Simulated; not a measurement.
C3H8MgO at 2 levels of theory: results, times and hardware

C3H8MgO has 13 atoms, and is taken here as neutral and with spin multiplicity 1. A run at the r²SCAN-D4/def2-SVP level (114 basis functions) needed 8.2 s, on 2 threads of an Intel Xeon at 2.5 GHz (Skylake/Cascade Lake).

Neighbour distances include: Mg–O 1.99 Å, Mg–C 2.61 Å, C–O 1.21 Å, C–C 1.49 Å. Single points, run with an electronic-structure code. Each one ran with 2 threads of an Intel Xeon at 2.5 GHz (Skylake/Cascade Lake).

Method     Basis                     Energy (hartree)  Wall time  Notes
r²SCAN-D4  def2-SVP (114 functions)  −394.04403        8.2 s      no search from other starts
HF         STO-3G (37 functions)     −387.76060        1.7 s

No ratio is drawn from the two times, since the runs differ in settings.

The r²SCAN-D4/def2-SVP run was launched with:
    dft run input.yaml --threads 2 --pin off --max-ram 4350MiB --events-out events.jsonl --progress --plain --runs-dir runs

Each time is the wall time of a single run on a shared host, where other jobs can slow it. The times of the program are those of a development build of December 2026. Unless noted, its times include a search for a lower state from other starts. The results hold for the settings shown, and need not be converged.
